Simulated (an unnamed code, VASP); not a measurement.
# What PBE and r²SCAN cost for Mg9O8

The system is a supercell of composition Mg9O8. A relaxation of the atoms at the r²SCAN level (17 atoms, 3×3×3 k mesh) took 1.8 h in VASP, with 1 MPI rank on an Intel Xeon Platinum 8375C (Ice Lake).

Starting cell: 17 atoms, edges of 5.905 Å, angles of 60°, 8.56 Å³ per atom. Relaxation of the atoms, computed with VASP 6.6.1. Settings: plane waves to 520 eV with PAW (Mg, O); a 3×3×3 k mesh; no spin polarisation. r²SCAN took 1.8 h with 1 MPI rank on an Intel Xeon Platinum 8375C (Ice Lake). Result: no gap.

The time of r²SCAN includes a first step with PBE, which took 2.5 min.

Another structure of this composition, at the start: 17 atoms, edges of 5.962 Å, angles of 60°, 8.82 Å³ per atom. Relaxation of the atoms, computed with the unnamed code. Settings: plane waves to 420 eV with PAW (an earlier set); a 2×2×2 k mesh; no spin polarisation; PBE. Result: no gap.

Each step of the r²SCAN run was launched with `mpirun -np 1 vasp_std > vasp.out`.

Times are wall-clock times, each measured once on a shared host, where other jobs can slow it. The unnamed code was a development build of December 2026. The 2×2×2 mesh is coarse, and a denser one would cost more. Results belong to these settings; their convergence is not shown here.
